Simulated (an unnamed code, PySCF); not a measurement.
What PBE and CCSD(T) cost for AlSiH7O3

AlSiH7O3 has 12 atoms, and is taken here as neutral and with spin multiplicity 1. A run at the CCSD(T)/def2-TZVPP level (275 basis functions) needed 2.4 min in the unnamed code, on 8 threads of an Arm Neoverse V1.

Neighbour distances include: Al–Si 2.67 Å, Al–O 1.69 to 1.82 Å, Si–H 1.49 to 1.50 Å, Al–H 1.84 Å. The geometry comes from a search for a transition state. Single points, run with the unnamed code. Each one ran with 8 threads of an Arm Neoverse V1.

Method     Basis                       Energy (hartree)  Correlation energy (hartree)  HOMO–LUMO gap (eV)  Wall time  Notes
BLYP-D4    def2-TZVPP (275 functions)  −762.01236        –                             –                   1.8 s
PBE-D4     def2-TZVPP (275 functions)  −761.51353        –                             –                   1.7 s
B97M-V     def2-TZVPP (275 functions)  −761.83222        –                             –                   7.5 s
r²SCAN-D4  def2-TZVPP (275 functions)  −761.87999        –                             –                   3.1 s
HF         STO-3G (40 functions)       −750.19658        –                             –                   0.10 s
B3LYP-D4   def2-TZVPP (275 functions)  −762.10144        –                             –                   2.0 s
PBE0-D4    def2-TZVPP (275 functions)  −761.56148        –                             6.83                2.4 s
ωB97M-V    def2-TZVPP (275 functions)  −761.91670        –                             –                   6.5 s
PBE-QIDH   def2-TZVPP (275 functions)  −761.35365        –                             –                   4.2 s      13 frozen orbitals
MP2        def2-QZVPP (521 functions)  −760.80787        −1.05163                      –                   20 s       13 frozen orbitals
RPA@PBE    def2-TZVPP (275 functions)  −761.22265        −1.56337                      –                   4.7 s      13 frozen orbitals
CCSD(T)    def2-TZVPP (275 functions)  −760.77103        −1.04289                      –                   2.4 min    13 frozen orbitals

On like hardware and at like settings, PBE-QIDH/def2-TZVPP took about 2.4 times as long as PBE-D4/def2-TZVPP, RPA@PBE/def2-TZVPP about 2.8 times and CCSD(T)/def2-TZVPP about 82 times. No ratio to PBE-D4/def2-TZVPP is drawn for MP2/def2-QZVPP, since the runs differ in settings.

Another geometry was used too. Neighbour distances: Al–O 1.69 to 1.71 Å, Si–H 1.48 to 1.50 Å, O–H 0.95 to 0.96 Å. No bond of normal length joins SiH4 and AlH3O3, which come within 2.13 Å. Single points, computed with PySCF 2.14.0. Settings: density fitting. Each one ran with 2 threads of an Intel Xeon Platinum 8259CL (Cascade Lake).

Method     Basis                       Energy (hartree)  Correlation energy (hartree)  HOMO–LUMO gap (eV)  Dipole (D)  Notes
PBE-D4     def2-TZVPP (275 functions)  −761.55524        –                             5.93                2.97
r²SCAN-D4  def2-TZVPP (275 functions)  −761.92854        –                             6.78                3.07
ωB97M-V    def2-TZVPP (275 functions)  −761.97447        –                             12.61               3.14
PBE-QIDH   def2-TZVPP (275 functions)  −761.40853        –                             –                   –           13 frozen orbitals
MP2        def2-TZVPP (275 functions)  −760.76162        −0.95299                      –                   –           13 frozen orbitals
CCSD(T)    def2-SVP (113 functions)    −760.12538        −0.80525                      –                   –           13 frozen orbitals

The CCSD(T)/def2-TZVPP run was launched with:
    dft run in.yaml --threads 8 --pin off --events-out ev --progress --plain --max-ram 19148MiB

Each time is the wall time of a single run on a shared host, where other jobs can slow it. The times of the unnamed code are those of a development build of December 2026. Unless noted, its times include a search for a lower state from other starts. Results belong to these settings; their convergence is not shown here.
